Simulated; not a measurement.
# What PBE and CCSD(T) cost for BeBr2

BeBr2 has 3 atoms, and is taken here as neutral and with spin multiplicity 5, which need not be its ground state. A run at the CCSD(T)/def2-TZVPP level (115 basis functions) finished in 12 s, on 4 threads of an Arm Neoverse V1, building on an earlier run.

Neighbour distances: Be–Br 2.57 Å. Single points, run with an electronic-structure code. Settings: unrestricted. Each one ran with 4 threads of an Arm Neoverse V1.

| Method | Basis | Energy (hartree) | Correlation energy (hartree) | Wall time | Notes |
| --- | --- | --- | --- | --- | --- |
| LDA | def2-TZVP (115 functions) | −5155.47045 | – | 3.5 s | no search from other starts; started from an earlier run |
| PBE-D4 | def2-TZVP (115 functions) | −5162.01285 | – | 6.5 s | no search from other starts; started from an earlier run |
| r²SCAN-D4 | def2-TZVP (115 functions) | −5162.77702 | – | 21 s | no search from other starts; started from an earlier run |
| HF | STO-3G (41 functions) | −5103.59898 | – | 0.50 s | no search from other starts |
| HSE06-D4 | def2-TZVP (115 functions) | −5162.20445 | – | 6.0 s | no search from other starts; started from an earlier run |
| LC-ωPBE | def2-TZVP (115 functions) | −5162.08846 | – | 4.5 s | no search from other starts; started from an earlier run |
| PBE0-D4 | def2-TZVP (115 functions) | −5162.19709 | – | 14 s | started from an earlier run |
| MP2 | def2-TZVP (115 functions) | −5159.83963 | −0.53684 | 1.5 s | 18 frozen orbitals; no search from other starts; started from an earlier run |
| RPA@PBE | def2-TZVP (115 functions) | −5160.14858 | −1.00100 | 6.0 s | 18 frozen orbitals; no search from other starts; started from an earlier run |
| CCSD(T) | def2-TZVPP (115 functions) | −5159.88413 | −0.58134 | 12 s | 18 frozen orbitals; no search from other starts; started from an earlier run |

No ratio to PBE-D4/def2-TZVP is drawn for the higher levels, because of different settings or a start from an earlier run.

The CCSD(T)/def2-TZVPP run was launched with `dft run in.yaml --threads 4 --pin off --events-out ev --progress --plain --max-ram 3916MiB`.

Times are wall-clock times, each measured once on a shared host, where other jobs can slow it. The program was a development build of December 2026, and later builds may differ in speed. Unless noted, its times include a search for a lower state from other starts. The results hold for the settings shown, and need not be converged.
